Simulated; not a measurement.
# The cost of calculations on Ge4

Ge4 has 4 atoms, and is taken here with a charge of +1 and with spin multiplicity 4, which need not be its ground state. A run at the CCSD(T)/def2-SVP level (128 basis functions) took 84 s, on 4 threads of an Arm Neoverse V1, building on an earlier run. Every run below took under five minutes.

Neighbour distances: Ge–Ge 2.51 to 2.88 Å. Single points, run with an electronic-structure code. Settings: unrestricted; no search from other starts. Each one ran with 4 threads of an Arm Neoverse V1.

| Method | Basis | Energy (hartree) | Correlation energy (hartree) | Wall time | Notes |
| --- | --- | --- | --- | --- | --- |
| PBE-D4 | def2-TZVP (192 functions) | −8306.49749 | – | 13 s | started from an earlier run |
| B97M-V | def2-TZVP (192 functions) | −8306.15046 | – | 71 s | started from an earlier run |
| r²SCAN-D4 | def2-TZVP (192 functions) | −8307.68713 | – | 36 s | started from an earlier run |
| HF | STO-3G (72 functions) | −8206.74887 | – | 2.4 s |  |
| LC-ωPBE | def2-TZVP (192 functions) | −8306.55056 | – | 22 s | started from an earlier run |
| PBE0-D4 | def2-TZVP (192 functions) | −8306.68639 | – | 16 s | started from an earlier run |
| MP2 | def2-TZVP (192 functions) | −8302.07199 | −0.87897 | 31 s | 36 frozen orbitals; started from an earlier run |
| CCSD(T) | def2-SVP (128 functions) | −8300.96997 | −0.83799 | 84 s | 36 frozen orbitals; started from an earlier run |

No ratio to PBE-D4/def2-TZVP is drawn for the higher levels, because of different settings or a start from an earlier run. ⟨S²⟩ of the unrestricted determinant reaches 4.11, against 3.75 for a pure spin state.

The CCSD(T)/def2-SVP run was launched with `dft run in.yaml --threads 4 --pin off --events-out ev --progress --plain --max-ram 4787MiB`.

Times are wall-clock times, each measured once on a host shared with other jobs, which makes it rough. The program was a development build of December 2026, and later builds may differ in speed. The results hold for the settings shown, and need not be converged.
